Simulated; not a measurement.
# The cost of calculations on ZnN2H4Te

The system is a crystal of composition ZnN2H4Te. A run at the r²SCAN level (16 atoms, 7×5×4 k mesh) took 2.4 min, on 1 thread of an Arm Neoverse V2.

Cell: 16 atoms, space group P2_1, edges of 4.222, 6.906 and 7.303 Å, angles of 90°, 98.9° and 90°, 13.15 Å³ per atom. Single points with forces, stress, populations and field gradients, run with an electronic-structure code. Settings: a 7×5×4 k mesh. Each one ran with 1 thread of an Arm Neoverse V2.

| Method | Basis | Gap (eV) | Pressure (GPa) | Largest force (eV/Å) | Wall time | Notes |
| --- | --- | --- | --- | --- | --- | --- |
| PBE+SOC | fully relativistic PAW, 420 eV | 2.24 | 1.0 | 0.019 | 12 min | noncollinear spin |
| r²SCAN | PAW, 500 eV | 2.80 | −1.0 | 0.379 | 2.4 min | no spin polarisation |

No ratio is drawn from the two times, since the runs differ in settings.

The r²SCAN run was launched with `dft run input.yaml --threads 1 --pin off --max-ram 3072MiB --backend cpu --events-out ev --progress --plain --runs-dir out`.

Each time is the wall time of a single run on a shared host, where other jobs can slow it. The times of the program are those of a development build of December 2026. With spin, its times can include a search for a lower state. Gaps are read on the k mesh, which can miss the band edges. Results belong to these settings; their convergence is not shown here.
